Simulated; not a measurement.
# Timings for C2H4AlF: HF and r²SCAN

C2H4AlF has 8 atoms, and is taken here as neutral and with spin multiplicity 1. A run at the r²SCAN-D4/def2-SVP level (80 basis functions) finished in 0.99 s, on 2 threads of an Intel Xeon Platinum 8259CL (Cascade Lake).

Neighbour distances include: Al–F 1.65 Å, Al–C 1.94 Å, C–C 1.21 Å, Al–H 1.53 Å. No bond of normal length joins C2H2AlF, H and H, which come within 0.82 Å. Single points, run with an electronic-structure code. Each run used 2 threads of an Intel Xeon Platinum 8259CL (Cascade Lake).

| Method | Basis | Energy (hartree) | Wall time | Notes |
| --- | --- | --- | --- | --- |
| r²SCAN-D4 | def2-SVP (80 functions) | −420.52089 | 0.99 s | no search from other starts |
| HF | STO-3G (28 functions) | −414.09199 | 0.14 s |  |

No cost ratio is given, since the runs differ in settings.

The r²SCAN-D4/def2-SVP run was launched with `dft run input.yaml --threads 2 --pin off --max-ram 4350MiB --events-out events.jsonl --progress --plain --runs-dir runs`.

Each time is the wall time of a single run on a shared host, where other jobs can slow it. The times of the program are those of a development build of December 2026. Unless noted, its times include a search for a lower state from other starts. Results belong to these settings; their convergence is not shown here.
